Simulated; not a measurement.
# CH3NaSi2: results and run times by method

CH3NaSi2 has 7 atoms, and is taken here as neutral and with spin multiplicity 1. A run at the CCSD(T)/def2-TZVPP level (189 basis functions) took 62 s, on 2 threads of an Arm Neoverse V2.

Neighbour distances include: Si–Si 2.16 Å, Na–Si 2.78 to 2.83 Å, Si–C 1.75 Å, Na–C 2.68 Å. Single points, computed with an electronic-structure code. Settings: def2-TZVPP (189 functions). Each one ran with 2 threads of an Arm Neoverse V2.
- PBE-D4: 2.8 s; energy −780.68858 hartree
- r²SCAN-D4: 6.0 s; energy −781.03812 hartree
- B3LYP-D4: 3.4 s; energy −781.20580 hartree
- PBE0-D4: 3.7 s; energy −780.75206 hartree, HOMO–LUMO gap 2.98 eV
- ωB97M-V: 14 s; energy −781.05797 hartree
- CCSD(T) (12 frozen orbitals): 62 s; energy −779.90604 hartree, correlation energy −0.64904 hartree

At the same numerical settings on the same kind of machine, r²SCAN-D4 took about 2.2 times as long as PBE-D4, ωB97M-V about 4.9 times and CCSD(T) about 22 times.

The CCSD(T) run was launched with `dft run in.yaml --threads 2 --pin off --events-out ev --progress --plain --max-ram 4352MiB`.

Each time is the wall time of a single run on a shared host, where other jobs can slow it. The times of the program are those of a development build of December 2026. Unless noted, its times include a search for a lower state from other starts. Results belong to these settings; their convergence is not shown here.
